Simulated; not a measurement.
# C3H3FO at 11 levels of theory: results, times and hardware

C3H3FO (SMILES FC1C=CO1) has 8 atoms, and is taken here as neutral and with spin multiplicity 1. A run at the CCSD(T)/def2-TZVPP level (197 basis functions) finished in 1.9 min, on 2 threads of an Arm Neoverse V1. Every run below took under five minutes.

Neighbour distances: C–F 1.34 Å, C–O 1.38 to 1.45 Å, C–C 1.33 to 1.50 Å, C–H 1.08 to 1.09 Å. Single points, computed with an electronic-structure code. Hardware for each run: 2 threads of an Arm Neoverse V1.

| Method | Basis | Energy (hartree) | Correlation energy (hartree) | HOMO–LUMO gap (eV) | Dipole (D) | Wall time | Notes |
| --- | --- | --- | --- | --- | --- | --- | --- |
| BLYP-D4 | def2-TZVPP (197 functions) | −291.17921 | – | 4.54 | – | 2.5 s |  |
| revPBE-D4 | def2-TZVPP (197 functions) | −291.16419 | – | 4.59 | – | 2.5 s |  |
| B97M-V | def2-TZVPP (197 functions) | −291.17673 | – | 5.13 | – | 12 s |  |
| r²SCAN-D4 | def2-TZVPP (197 functions) | −291.08692 | – | 5.04 | 2.14 | 6.5 s | also forces |
| HSE06-D4 | def2-TZVPP (197 functions) | −290.90979 | – | 6.10 | – | 3.6 s |  |
| PBE0-D4 | def2-TZVPP (197 functions) | −290.92369 | – | 6.89 | – | 3.3 s |  |
| ωB97X-V | def2-TZVPP (197 functions) | −291.14078 | – | 11.53 | – | 9.0 s |  |
| B2PLYP | def2-TZVPP (197 functions) | −291.02778 | – | – | – | 6.0 s | 5 frozen orbitals |
| MP2 | def2-QZVPP (375 functions) | −290.72878 | −1.02674 | – | – | 23 s | 5 frozen orbitals |
| RPA@PBE | def2-TZVPP (197 functions) | −291.10874 | −1.47735 | – | – | 6.0 s | 5 frozen orbitals |
| CCSD(T) | def2-TZVPP (197 functions) | −290.69971 | −1.01041 | – | – | 1.9 min | 5 frozen orbitals |

With matching settings and hardware, B2PLYP/def2-TZVPP took about 2.4 times as long as BLYP-D4/def2-TZVPP, RPA@PBE/def2-TZVPP about 2.4 times and CCSD(T)/def2-TZVPP about 46 times. No ratio to BLYP-D4/def2-TZVPP is drawn for r²SCAN-D4/def2-TZVPP or MP2/def2-QZVPP, since the runs differ in settings.

The CCSD(T)/def2-TZVPP run was launched with `dft run in.yaml --threads 2 --pin off --events-out ev --progress --plain --max-ram 4352MiB`.

Each time is the wall time of a single run on a host shared with other jobs, which makes it rough. The program was a development build of December 2026, and later builds may differ in speed. Unless noted, its times include a search for a lower state from other starts. Results belong to these settings; their convergence is not shown here.
